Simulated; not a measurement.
# Cs8NbPb7Br23 at 2 levels of theory: results, times and hardware

The system is a supercell of composition Cs8NbPb7Br23. A run at the r²SCAN level (39 atoms, 1×1×1 shifted k mesh) needed 82 s, on 4 threads of an AMD EPYC 7R13 (Zen 3). Every run below took under five minutes.

Starting cell: 39 atoms, edges of 11.763 Å, angles of 90°, 41.74 Å³ per atom. Relaxation of the atoms, run with an electronic-structure code. Further output: populations. Settings: plane waves to 420 eV with PAW; a 1×1×1 shifted k mesh; no spin polarisation; symmetry off. PBEsol took 40 s on one NVIDIA H100 GPU and 4 threads of an AMD EPYC 7R13 (Zen 3). Result: gap 0.23 eV.

Cell: 39 atoms, edges of 11.763 Å, angles of 90°, 41.74 Å³ per atom. Its atoms' positions may differ from those above. Single point with forces, populations and analysis of states, run with an electronic-structure code. Settings: plane waves to 500 eV with PAW; a 1×1×1 shifted k mesh; no spin polarisation; symmetry off. r²SCAN took 82 s on 4 threads of an AMD EPYC 7R13 (Zen 3). Result: gap 0.16 eV, largest force 0.289 eV/Å.

The r²SCAN run was launched with `dft run in.yaml --threads 4 --pin off --max-ram 42750MiB --runs-dir r --events-out ev --progress --plain`.

Each time is the wall time of a single run on a shared host, where other jobs can slow it. Other jobs may have used the GPU too. The program was a development build of December 2026, and later builds may differ in speed. Gaps lie between the cell's highest filled and lowest empty level on the k mesh. The results hold for the settings shown, and need not be converged.
